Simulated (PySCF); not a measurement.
# How long does TPSSh take for C5H13B2Sm?

C5H13B2Sm has 21 atoms, and is taken here with a charge of −1 and with spin multiplicity 1. A run at the TPSSh level (194 basis functions) needed 23 s in PySCF, on 4 threads of an Arm Neoverse V2, building on an earlier run. Every run below took under a minute.

Neighbour distances include: Sm–C 2.91 to 2.92 Å, Sm–B 2.74 Å, C–C 1.41 to 1.42 Å, Sm–H 2.56 to 2.58 Å. Single points with forces, run with PySCF 2.14.0. Settings: Sm lcecp-0-SVP with ECP52, C def2-SVP, H def2-SVP, B def2-SVP (194 functions); density fitting; 6 f electrons in the core, outside the multiplicity; started from an earlier run. Each run used 4 threads of an Arm Neoverse V2.

| Method | Energy (hartree) | HOMO–LUMO gap (eV) | Wall time |
| --- | --- | --- | --- |
| TPSSh | −276.90078 | 4.60 | 23 s |
| ωB97X | −276.78989 | 8.98 | 18 s |

No cost ratio is given, because of a start from an earlier run.

The TPSSh run was launched with `OMP_NUM_THREADS=4 python run.py`.

Times are wall-clock times, each measured once on a host shared with other jobs, which makes it rough. Results belong to these settings; their convergence is not shown here.
